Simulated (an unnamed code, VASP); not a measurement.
# How long does r²SCAN take for LuAs3N4?

The system is a crystal of composition LuAs3N4. A relaxation of cell and atoms at the r²SCAN+rVV10 level (8 atoms, 4×4×8 k mesh) took 56 min in VASP, with 1 MPI rank on an Intel Xeon (Emerald Rapids).

Starting cell: 8 atoms, space group Cmmm, edges of 5.627, 5.627 and 3.257 Å, angles of 90°, 90° and 109.4°, 12.16 Å³ per atom. Relaxation of cell and atoms, computed with VASP 6.6.1. Settings: plane waves to 660 eV with PAW (As, Lu, N); a 4×4×8 k mesh; no spin polarisation. r²SCAN+rVV10 took 56 min with 1 MPI rank on an Intel Xeon (Emerald Rapids). Result: relaxed volume 12.32 Å³/atom, gap 0.20 eV.

The time of r²SCAN+rVV10 includes a first relaxation with PBE, which took 15 min.

Starting cell: 8 atoms, space group Cmmm, edges of 6.044, 6.044 and 3.519 Å, angles of 90°, 90° and 109.7°, 15.13 Å³ per atom. Relaxation of cell and atoms, run with the unnamed code. Settings: plane waves to 420 eV with PAW; a 4×4×6 k mesh; no spin polarisation; PBEsol. Result: relaxed volume 12.16 Å³/atom, gap 0.10 eV.

Each step of the r²SCAN+rVV10 run was launched with `mpirun -np 1 vasp_std > vasp.out`.

Each time is the wall time of a single run on a host shared with other jobs, which makes it rough. The unnamed code was a development build of December 2026. Gaps are read on the k mesh, which can miss the band edges. The results hold for the settings shown, and need not be converged.
